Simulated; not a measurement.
The cost of calculations on BSi2NH6Cl2

BSi2NH6Cl2 (SMILES Cl[SiH2]BN[SiH2]Cl) has 12 atoms, and is taken here as neutral and with spin multiplicity 1. A run at the r²SCAN-D4/def2-SVP level (130 basis functions) finished in 2.8 s, on 2 threads of an Arm Neoverse V2.

Neighbour distances include: Si–Cl 2.01 to 2.04 Å, Si–N 1.75 Å, B–Si 1.96 Å, B–N 1.40 Å. Single points, run with an electronic-structure code. Each run used 2 threads of an Arm Neoverse V2.

Method     Basis                     Energy (hartree)  HOMO–LUMO gap (eV)  Wall time  Notes
r²SCAN-D4  def2-SVP (130 functions)  −1582.04518       4.96                2.8 s      no search from other starts
HF         STO-3G (52 functions)     −1562.16542       –                   0.26 s

No cost ratio is given, since the runs differ in settings.

The r²SCAN-D4/def2-SVP run was launched with:
    dft run input.yaml --threads 2 --pin off --max-ram 6090MiB --events-out events.jsonl --progress --plain --runs-dir runs

Times are wall-clock times, each measured once on a host shared with other jobs, which makes it rough. The times of the program are those of a development build of December 2026. Unless noted, its times include a search for a lower state from other starts. The results hold for the settings shown, and need not be converged.
